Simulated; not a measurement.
# Timings for C5H11BS: r²SCAN, CCSD(T) and more

C5H11BS (SMILES CC=CCBSC) has 18 atoms, and is taken here as neutral and with spin multiplicity 1. A run at the CCSD(T)/def2-SVP level (157 basis functions) needed 44 s, on 4 threads of an Arm Neoverse V1. Every run below took under a minute.

Neighbour distances include: C–S 1.82 Å, B–S 1.77 Å, C–C 1.34 to 1.50 Å, B–C 1.57 Å. Single points, computed with an electronic-structure code. Each one ran with 4 threads of an Arm Neoverse V1.
- MP2 (def2-TZVPP, 382 functions; 11 frozen orbitals): 12 s; energy −619.18593 hartree, correlation energy −1.12567 hartree
- CCSD(T) (def2-SVP, 157 functions; 11 frozen orbitals): 44 s; energy −618.71693 hartree, correlation energy −1.03367 hartree

No ratio is drawn from the two times, since the runs differ in settings.

Another geometry was used too. Neighbour distances include: C–S 1.83 Å, B–S 1.76 Å, C–C 1.32 to 1.50 Å, B–C 1.59 Å. Single point, computed with an electronic-structure code. Settings: def2-SVP (157 functions); no search from other starts. r²SCAN-D4 took 2.0 s on 4 threads of an Arm Neoverse V1. Result: energy −619.74297 hartree.

The CCSD(T)/def2-SVP run was launched with `dft run input.yaml --threads 4 --pin off --max-ram 7830MiB --events-out events.jsonl --progress --plain --runs-dir runs`.

Each time is the wall time of a single run on a shared host, where other jobs can slow it. The times of the program are those of a development build of December 2026. Unless noted, its times include a search for a lower state from other starts. Results belong to these settings; their convergence is not shown here.
